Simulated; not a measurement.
# GeNH2S: results and run times by method

GeNH2S (SMILES [NH+]1=[Ge]=[SH]1) has 5 atoms, and is taken here with a charge of +1 and with spin multiplicity 1. A run at the CCSD(T)/def2-TZVPP level (149 basis functions) finished in 90 s, on 1 thread of an AMD EPYC (Zen 3). Every run below took under five minutes.

Neighbour distances include: Ge–S 2.38 Å, Ge–N 1.78 Å, N–S 1.74 Å, S–H 1.37 Å. Single points, computed with an electronic-structure code. Each one ran with 1 thread of an AMD EPYC (Zen 3).
- r²SCAN-D4 (def2-SVP, 74 functions; no search from other starts): 4.5 s; energy −2530.36868 hartree
- HF (STO-3G, 34 functions): 1.2 s; energy −2499.64187 hartree

No cost ratio is given, since the runs differ in settings.

Another geometry was used too. Neighbour distances include: Ge–S 2.55 Å, Ge–N 1.82 Å, N–S 1.74 Å, S–H 1.38 Å. Single point, run with an electronic-structure code. Settings: def2-TZVPP (149 functions). CCSD(T) (15 frozen orbitals) took 90 s on 1 thread of an AMD EPYC (Zen 3). Result: energy −2528.92501 hartree, correlation energy −0.64419 hartree.

The CCSD(T)/def2-TZVPP run was launched with `dft run input.yaml --threads 1 --pin off --max-ram 2610MiB --events-out events.jsonl --progress --plain --runs-dir runs`.

Each time is the wall time of a single run on a shared host, where other jobs can slow it. The program was a development build of December 2026, and later builds may differ in speed. Unless noted, its times include a search for a lower state from other starts. The results hold for the settings shown, and need not be converged.
